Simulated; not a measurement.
# C5H11N at 8 levels of theory: results, times and hardware

C5H11N has 17 atoms, and is taken here with a charge of +1 and with spin multiplicity 2. A run at the CCSD(T)/def2-TZVPP level (340 basis functions) finished in 50 s, on one NVIDIA H100 GPU and 2 threads of an AMD EPYC 7R13 (Zen 3). Every run below took under a minute.

Neighbour distances: C–N 1.45 Å, C–C 1.52 Å, N–H 1.01 Å, C–H 1.09 to 1.10 Å. Single points, run with an electronic-structure code. Settings: unrestricted. Hardware for each run: one NVIDIA H100 GPU and 2 threads of an AMD EPYC 7R13 (Zen 3).

| Method | Basis | Energy (hartree) | Correlation energy (hartree) | Wall time | Notes |
| --- | --- | --- | --- | --- | --- |
| PBE-D4 | def2-TZVPP (340 functions) | −251.36743 | – | 5.0 s |  |
| r²SCAN-D4 | def2-TZVPP (340 functions) | −251.54802 | – | 3.4 s |  |
| B3LYP-D4 | def2-TZVPP (340 functions) | −251.72014 | – | 2.9 s |  |
| PBE0-D4 | def2-TZVPP (340 functions) | −251.40150 | – | 2.8 s |  |
| ωB97M-V | def2-TZVPP (340 functions) | −251.55798 | – | 4.5 s |  |
| B2PLYP | def2-TZVPP (340 functions) | −251.45603 | – | 3.9 s | 6 frozen orbitals |
| MP2 | def2-QZVPP (672 functions) | −251.11329 | −1.08716 | 5.5 s | 6 frozen orbitals |
| CCSD(T) | def2-TZVPP (340 functions) | −251.14684 | −1.13205 | 50 s | 6 frozen orbitals |

No ratio to PBE-D4/def2-TZVPP is drawn for the higher levels, because of different settings or searches for a lower state.

The CCSD(T)/def2-TZVPP run was launched with `dft run in.yaml --threads 2 --pin off --events-out ev --progress --plain --max-ram 22528MiB --backend cuda --devices 0, --max-vram 18GiB`.

Each time is the wall time of a single run on a shared host, where other jobs can slow it. Other jobs may have used the GPU too. The program was a development build of December 2026, and later builds may differ in speed. Unless noted, its times include a search for a lower state from other starts. Results belong to these settings; their convergence is not shown here.
